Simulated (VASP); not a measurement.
KBe2TiF6: results and run times by method

The system is a crystal of composition KBe2TiF6. A run at the PBE0 level (10 atoms, 2×2×2 k mesh) took 3.6 min in VASP, with 1 MPI rank on an Intel Xeon Platinum 8488C (Sapphire Rapids). Every run below took under five minutes.

Cell: 10 atoms, space group Fm-3m, edges of 5.507 Å, angles of 60°, 11.81 Å³ per atom. Single points with forces and stress, run with VASP 6.6.1. Settings: no spin polarisation.

Method  Basis                             k mesh  Gap (eV)  Pressure (GPa)  Largest force (eV/Å)  Wall time  Hardware                                                 Notes
PBE     PAW (Be, F, K_sv, Ti_sv), 600 eV  4×4×4   none      49.4            4.499                 65 s       1 MPI rank, AMD EPYC (Zen 5)
PBE0    PAW (Be, F, K_sv, Ti_sv), 520 eV  2×2×2   none      47.5            4.089                 3.6 min    1 MPI rank, Intel Xeon Platinum 8488C (Sapphire Rapids)  PRECFOCK = Fast; also fields on a grid

No cost ratio is given, since the runs differ in hardware and settings. The forces show that the atoms are well away from equilibrium. The time of PBE0 includes a first step with PBE, which took 20 s.

Each step of the PBE0 run was launched with:
    mpirun -np 1 vasp_std > vasp.out

Each time is the wall time of a single run on a shared host, where other jobs can slow it. The 2×2×2 mesh is coarse, and a denser one would cost more. The results hold for the settings shown, and need not be converged.
